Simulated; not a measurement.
Timings for FeGa31P32: PBEsol and HSE06

The system is a supercell of composition FeGa31P32 with a charge of +1 per cell. A run at the HSE06 level (64 atoms, 1×1×1 shifted k mesh) needed 25 s, on one NVIDIA GB200 GPU and 8 threads of an Arm Neoverse V2. Every run below took under a minute.

Cell: 64 atoms, edges of 10.877 Å, angles of 90°, 20.11 Å³ per atom. Single point with forces, populations and analysis of states, computed with an electronic-structure code. Settings: plane waves to 420 eV with PAW; a 1×1×1 shifted k mesh; no spin polarisation; symmetry off. HSE06 took 25 s on one NVIDIA GB200 GPU and 8 threads of an Arm Neoverse V2. Result: gap 1.49 eV, largest force 0.454 eV/Å.

Starting cell: 64 atoms, edges of 10.877 Å, angles of 90°, 20.11 Å³ per atom. Its atoms' positions may differ from those above. Relaxation of the atoms, computed with an electronic-structure code. Further output: populations. Settings: plane waves to 420 eV with PAW; a 1×1×1 shifted k mesh; no spin polarisation; symmetry off. PBEsol took 4.7 s on one NVIDIA GB200 GPU and 8 threads of an Arm Neoverse V2. Result: gap 0.56 eV.

The HSE06 run was launched with:
    dft run in.yaml --threads 8 --pin off --max-ram 118750MiB --runs-dir r --events-out ev --progress --plain --backend cuda --devices 0, --max-vram 170GiB

Times are wall-clock times, each measured once on a shared host, where other jobs can slow it. Other jobs may have used the GPU too. The times of the program are those of a development build of December 2026. Gaps lie between the cell's highest filled and lowest empty level on the k mesh. Results belong to these settings; their convergence is not shown here.
